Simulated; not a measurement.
Timings for LiAlNH2: PBE, CCSD(T) and more

LiAlNH2 has 5 atoms, and is taken here as neutral and with spin multiplicity 2. A run at the CCSD(T)/def2-TZVPP level (120 basis functions) needed 12 s, on 2 threads of an Intel Xeon Platinum 8559C (Emerald Rapids).

Neighbour distances include: Al–N 1.74 Å, Li–Al 2.49 Å, Li–N 1.80 Å, Al–H 1.68 Å. Single points, computed with an electronic-structure code. Settings: def2-TZVPP (120 functions); unrestricted. Each one ran with 2 threads of an Intel Xeon Platinum 8559C (Emerald Rapids).

Method     Energy (hartree)  Correlation energy (hartree)  Wall time  Notes
PBE-D4     −305.71511        –                             1.8 s
r²SCAN-D4  −305.87806        –                             3.0 s
B3LYP-D4   −305.97596        –                             1.8 s
PBE0-D4    −305.73949        –                             1.6 s
ωB97M-V    −305.88684        –                             4.5 s
CCSD(T)    −305.37511        −0.35999                      12 s       6 frozen orbitals

No ratio to PBE-D4 is drawn for the higher levels, because of different settings or searches for a lower state.

The CCSD(T) run was launched with:
    dft run in.yaml --threads 2 --pin off --events-out ev --progress --plain --max-ram 4352MiB

Times are wall-clock times, each measured once on a shared host, where other jobs can slow it. The times of the program are those of a development build of December 2026. Unless noted, its times include a search for a lower state from other starts. Results belong to these settings; their convergence is not shown here.
